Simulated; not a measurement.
# The cost of calculations on GeNH3Se

GeNH3Se (SMILES [NH2][Ge]#[SeH]) has 6 atoms, and is taken here as neutral and with spin multiplicity 3, which need not be its ground state. A run at the PBE0/def2-TZVPD level (175 basis functions) needed 14 s, on 2 threads of an Arm Neoverse V1. Every run below took under a minute.

Neighbour distances: Ge–Se 2.40 Å, Ge–N 1.82 Å, Se–H 1.47 Å, N–H 1.02 Å. Single point, run with an electronic-structure code. Settings: def2-TZVPD (175 functions); unrestricted. PBE0 took 14 s on 2 threads of an Arm Neoverse V1. Result: energy −4534.46115 hartree.

Another geometry was used too. Neighbour distances: Ge–Se 2.43 Å, Ge–N 1.81 Å, Se–H 1.43 Å, N–H 1.01 Å. Single point, run with an electronic-structure code. Settings: def2-SVP (93 functions); unrestricted; no search from other starts. r²SCAN-D4 took 3.9 s on 2 threads of an Arm Neoverse V1. Result: energy −4534.39935 hartree.

The PBE0/def2-TZVPD run was launched with `dft run input.yaml --threads 2 --pin off --max-ram 4350MiB --events-out events.jsonl --progress --plain --runs-dir runs`.

Each time is the wall time of a single run on a shared host, where other jobs can slow it. The program was a development build of December 2026, and later builds may differ in speed. Unless noted, its times include a search for a lower state from other starts. Results belong to these settings; their convergence is not shown here.
